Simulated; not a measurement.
# What PBE and r²SCAN cost for NaLaMoMnO6

The system is a crystal of composition NaLaMoMnO6. A run at the r²SCAN level (10 atoms, 6×8×6 k mesh) took 2.8 min, on 3 threads of an AMD EPYC 7R43 (Zen 3).

Cell: 10 atoms, space group P2/m, edges of 5.356, 4.003 and 5.476 Å, angles of 90°, 90.5° and 90°, 11.74 Å³ per atom. Single points with forces, stress and populations, run with an electronic-structure code. Settings: spin-polarised.
- PBE (plane waves to 420 eV with PAW; 4×4×4 mesh): 18 s on 8 threads of an AMD EPYC 7R43 (Zen 3); no gap, pressure −0.8 GPa, largest force 0.329 eV/Å, net moment 2.00 μB
- r²SCAN (plane waves to 500 eV with PAW; 6×8×6 mesh): 2.8 min on 3 threads of an AMD EPYC 7R43 (Zen 3); no gap, pressure −2.4 GPa, largest force 0.241 eV/Å, net moment 2.33 μB

No cost ratio is given, since the runs differ in hardware and settings.

The r²SCAN run was launched with `dft run input.yaml --threads 3 --pin off --max-ram 10752MiB --backend cpu --events-out ev --progress --plain --runs-dir out`.

Times are wall-clock times, each measured once on a host shared with other jobs, which makes it rough. The program was a development build of December 2026, and later builds may differ in speed. With spin, its times can include a search for a lower state. Some runs may not have reached the lowest state. Results belong to these settings; their convergence is not shown here.
